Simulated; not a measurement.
# How long does B2PLYP take for GaBN2H6S?

GaBN2H6S has 11 atoms, and is taken here with a charge of +1 and with spin multiplicity 2. A run at the B2PLYP/6-31G* level (104 basis functions) needed 21 s, on 4 threads of an Arm Neoverse V1. Every run below took under a minute.

Neighbour distances include: Ga–N 1.82 Å, Ga–B 2.09 Å, B–S 1.82 Å, B–N 1.40 Å. Single point with forces, computed with an electronic-structure code. Settings: def2-SVPD (173 functions); unrestricted. ωB97X took 54 s on 4 threads of an Arm Neoverse V1. Result: energy −2460.31399 hartree.

Another geometry was used too. Neighbour distances include: Ga–N 1.68 Å, Ga–B 1.92 Å, B–S 1.68 Å, B–N 1.28 Å. The geometry need not be a minimum. Single point with forces, run with an electronic-structure code. Settings: 6-31G* (104 functions); unrestricted. B2PLYP (17 frozen orbitals) took 21 s on 4 threads of an Arm Neoverse V1. Result: energy −2459.70890 hartree.

The B2PLYP/6-31G* run was launched with `dft run in.yaml --threads 4 --pin off --events-out ev --progress --plain --max-ram 10444MiB`.

Each time is the wall time of a single run on a host shared with other jobs, which makes it rough. The times of the program are those of a development build of December 2026. Unless noted, its times include a search for a lower state from other starts. The results hold for the settings shown, and need not be converged.
